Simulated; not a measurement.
# Timings for BGeN: PBE, CCSDT(Q) and more

BGeN has 3 atoms, and is taken here with a charge of +1 and with spin multiplicity 2. A run at the CCSDT(Q)/cc-pVTZ level (103 basis functions) needed 58 s, on one NVIDIA H100 GPU and 2 threads of an AMD EPYC 7R13 (Zen 3).

Neighbour distances: Ge–N 1.84 Å, B–Ge 2.04 Å, B–N 1.30 Å. Single points, computed with an electronic-structure code.

| Method | Basis | Energy (hartree) | Correlation energy (hartree) | Wall time | Hardware | Notes |
| --- | --- | --- | --- | --- | --- | --- |
| PBE | cc-pVTZ (103 functions) | −2155.86142 | – | 12 s | 1 × NVIDIA H100 + 2 threads, AMD EPYC 7R13 (Zen 3) | unrestricted |
| B97M-V | cc-pVTZ (103 functions) | −2155.88197 | – | 8.0 s | 1 × NVIDIA H100 + 2 threads, AMD EPYC 7R13 (Zen 3) | unrestricted |
| r²SCAN | cc-pVTZ (103 functions) | −2156.21492 | – | 13 s | 1 × NVIDIA H100 + 2 threads, AMD EPYC 7R13 (Zen 3) | unrestricted; also forces |
| HF | cc-pVTZ (103 functions) | −2154.20214 | – | 12 s | 1 thread, AMD EPYC 7R13 (Zen 3) | unrestricted |
| B3LYP | cc-pVTZ (103 functions) | −2156.31805 | – | 16 s | 1 × NVIDIA H100 + 2 threads, AMD EPYC 7R13 (Zen 3) | unrestricted |
| PBE0 | cc-pVDZ (55 functions) | −2155.81730 | – | 2.3 s | 1 thread, AMD EPYC 7R13 (Zen 3) | unrestricted; also forces |
| ωB97M-V | cc-pVDZ (55 functions) | −2156.04755 | – | 8.0 s | 1 thread, AMD EPYC 7R13 (Zen 3) | unrestricted; also forces |
| B2PLYP | cc-pVTZ (103 functions) | −2155.80232 | – | 11 s | 1 × NVIDIA H100 + 2 threads, AMD EPYC 7R13 (Zen 3) | 16 frozen orbitals; unrestricted |
| RPA@PBE | cc-pVTZ (103 functions) | −2154.71788 | −0.56068 | 8.5 s | 1 × NVIDIA H100 + 2 threads, AMD EPYC 7R13 (Zen 3) | 16 frozen orbitals; unrestricted |
| CCSD(T) | cc-pVTZ (103 functions) | −2154.56893 | −0.37179 | 13 s | 1 × NVIDIA H100 + 2 threads, AMD EPYC 7R13 (Zen 3) | 16 frozen orbitals; restricted open-shell; also forces |
| CCSD(T) | def2-QZVPP (203 functions) | −2154.59626 | −0.39020 | 18 min | 1 thread, Arm Neoverse V1 | 16 frozen orbitals; restricted open-shell |
| CCSDT(Q) | cc-pVTZ (103 functions) | −2154.57174 | −0.36958 | 58 s | 1 × NVIDIA H100 + 2 threads, AMD EPYC 7R13 (Zen 3) | 16 frozen orbitals; unrestricted |

No ratio to PBE/cc-pVTZ is drawn for the higher levels, because of different hardware or settings or searches for a lower state. ⟨S²⟩ of the unrestricted determinant reaches 0.93, against 0.75 for a pure spin state. The T1 diagnostic reaches 0.056, so coupled cluster is less dependable here than usual. A busy host probably lengthened several of these runs.

The CCSDT(Q)/cc-pVTZ run was launched with `dft run in.yaml --threads 2 --pin off --events-out ev --progress --plain --max-ram 24576MiB --backend cuda --devices 0, --max-vram 18GiB`.

Each time is the wall time of a single run on a host shared with other jobs, which makes it rough. Other jobs may have used the GPU too. The program was a development build of December 2026, and later builds may differ in speed. Unless noted, its times include a search for a lower state from other starts. The results hold for the settings shown, and need not be converged.
